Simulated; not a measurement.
# C3H9LiSi: results and run times by method

C3H9LiSi has 14 atoms, and is taken here as neutral and with spin multiplicity 1. A run at the r²SCAN-D4/def2-SVP level (114 basis functions) took 5.7 s, on 2 threads of an Intel Xeon at 2.5 GHz (Skylake/Cascade Lake). Every run below took under ten seconds.

Neighbour distances include: Si–C 1.92 Å, Li–Si 2.52 Å, C–C 1.52 Å, Li–C 2.32 to 2.44 Å. Single points, run with an electronic-structure code. Each run used 2 threads of an Intel Xeon at 2.5 GHz (Skylake/Cascade Lake).
- r²SCAN-D4 (def2-SVP, 114 functions; no search from other starts): 5.7 s; energy −416.32255 hartree
- HF (STO-3G, 38 functions): 0.66 s; energy −410.31325 hartree

No cost ratio is given, since the runs differ in settings.

The r²SCAN-D4/def2-SVP run was launched with `dft run input.yaml --threads 2 --pin off --max-ram 4350MiB --events-out events.jsonl --progress --plain --runs-dir runs`.

Each time is the wall time of a single run on a shared host, where other jobs can slow it. The program was a development build of December 2026, and later builds may differ in speed. Unless noted, its times include a search for a lower state from other starts. The results hold for the settings shown, and need not be converged.
